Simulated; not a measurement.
# Timings for Li63BaO32: r²SCAN and HSE06

The system is a supercell of composition Li63BaO32. A run at the HSE06 level (96 atoms, 1×1×1 shifted k mesh) took 23 s, on one NVIDIA GB200 GPU and 8 threads of an Arm Neoverse V2. Every run below took under a minute.

Cell: 96 atoms, edges of 9.160 Å, angles of 90°, 8.01 Å³ per atom. Single points with forces, populations and analysis of states, computed with an electronic-structure code. Settings: a 1×1×1 shifted k mesh; spin-polarised; symmetry off. Hardware for each run: one NVIDIA GB200 GPU and 8 threads of an Arm Neoverse V2.
- r²SCAN (plane waves to 500 eV with PAW): 4.8 s; gap 1.13 eV, largest force 0.311 eV/Å, net moment 1.00 μB
- HSE06 (plane waves to 420 eV with PAW): 23 s; gap 1.56 eV, largest force 0.233 eV/Å, net moment 1.00 μB

No ratio is drawn from the two times, since the runs differ in settings.

The HSE06 run was launched with `dft run in.yaml --threads 8 --pin off --max-ram 118750MiB --runs-dir r --events-out ev --progress --plain --backend cuda --devices 0, --max-vram 170GiB`.

Each time is the wall time of a single run on a shared host, where other jobs can slow it. Other jobs may have used the GPU too. The times of the program are those of a development build of December 2026. With spin, its times can include a search for a lower state. Gaps lie between the cell's highest filled and lowest empty level on the k mesh. The results hold for the settings shown, and need not be converged.
